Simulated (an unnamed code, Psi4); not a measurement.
# What PBE and CCSD(T) cost for SnNH5

SnNH5 has 7 atoms, and is taken here with a charge of +1 and with spin multiplicity 2. A run at the CCSD(T)/def2-TZVPP level (151 basis functions) took 45 s in the unnamed code, on 4 threads of an Arm Neoverse V2, building on an earlier run.

Neighbour distances: Sn–N 2.04 Å, Sn–H 1.70 to 1.72 Å, N–H 1.02 Å. Single points, run with the unnamed code. Settings: unrestricted; core potential. Hardware for each run: 4 threads of an Arm Neoverse V2.
- PBE-D4 (def2-TZVP, 111 functions; no search from other starts; started from an earlier run): 0.85 s; energy −271.63620 hartree
- r²SCAN-D4 (def2-TZVP, 111 functions; no search from other starts; started from an earlier run): 1.9 s; energy −271.76118 hartree
- PBE0-D4 (def2-TZVP, 111 functions): 0.90 s; energy −271.64970 hartree
- CCSD(T) (def2-TZVPP, 151 functions; 5 frozen orbitals; no search from other starts; started from an earlier run): 45 s; energy −270.95981 hartree, correlation energy −0.54776 hartree

No ratio to PBE-D4/def2-TZVP is drawn for r²SCAN-D4/def2-TZVP, PBE0-D4/def2-TZVP or CCSD(T)/def2-TZVPP, because of different settings or a start from an earlier run.

Another geometry was used too. Neighbour distances: Sn–N 2.03 Å, Sn–H 1.70 to 1.72 Å, N–H 1.01 Å. Single points, computed with Psi4 1.11. Settings: unrestricted.
- revB3LYP (STO-3G, 37 functions; Cholesky decomposition): energy −6021.54418 hartree
- MP2 (LANL2DZ, 27 functions; no frozen orbitals; core potential; density fitting for correlation; Cartesian functions): energy −60.38800 hartree, correlation energy −0.13099 hartree

The CCSD(T)/def2-TZVPP run was launched with `dft run in.yaml --threads 4 --pin off --events-out ev --progress --plain --max-ram 3916MiB`.

Each time is the wall time of a single run on a shared host, where other jobs can slow it. The times of the unnamed code are those of a development build of December 2026. Unless noted, its times include a search for a lower state from other starts. The results hold for the settings shown, and need not be converged.
